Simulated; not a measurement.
# The cost of calculations on C7H8O

C7H8O (SMILES C=c1ccc(=CC)o1) has 16 atoms, and is taken here as neutral and with spin multiplicity 1. A run at the CCSD(T)/def2-SVP level (152 basis functions) finished in 44 s, on 4 threads of an Arm Neoverse V1. Every run below took under a minute.

Neighbour distances: C–O 1.37 Å, C–C 1.34 to 1.49 Å, C–H 1.09 to 1.10 Å. Single points, run with an electronic-structure code. Each one ran with 4 threads of an Arm Neoverse V1.

| Method | Basis | Energy (hartree) | Correlation energy (hartree) | Wall time | Notes |
| --- | --- | --- | --- | --- | --- |
| MP2 | def2-TZVPP (360 functions) | −346.02190 | −1.34805 | 11 s | 8 frozen orbitals |
| CCSD(T) | def2-SVP (152 functions) | −345.49377 | −1.20831 | 44 s | 8 frozen orbitals |

No ratio is drawn from the two times, since the runs differ in settings.

Another geometry was used too. Neighbour distances: C–O 1.37 to 1.38 Å, C–C 1.34 to 1.49 Å, C–H 1.07 to 1.09 Å. Single point, run with an electronic-structure code. Settings: def2-SVP (152 functions); no search from other starts. r²SCAN-D4 took 2.3 s on 4 threads of an Arm Neoverse V1. Result: energy −346.28049 hartree.

The CCSD(T)/def2-SVP run was launched with `dft run input.yaml --threads 4 --pin off --max-ram 8700MiB --events-out events.jsonl --progress --plain --runs-dir runs`.

Each time is the wall time of a single run on a host shared with other jobs, which makes it rough. The program was a development build of December 2026, and later builds may differ in speed. Unless noted, its times include a search for a lower state from other starts. The results hold for the settings shown, and need not be converged.
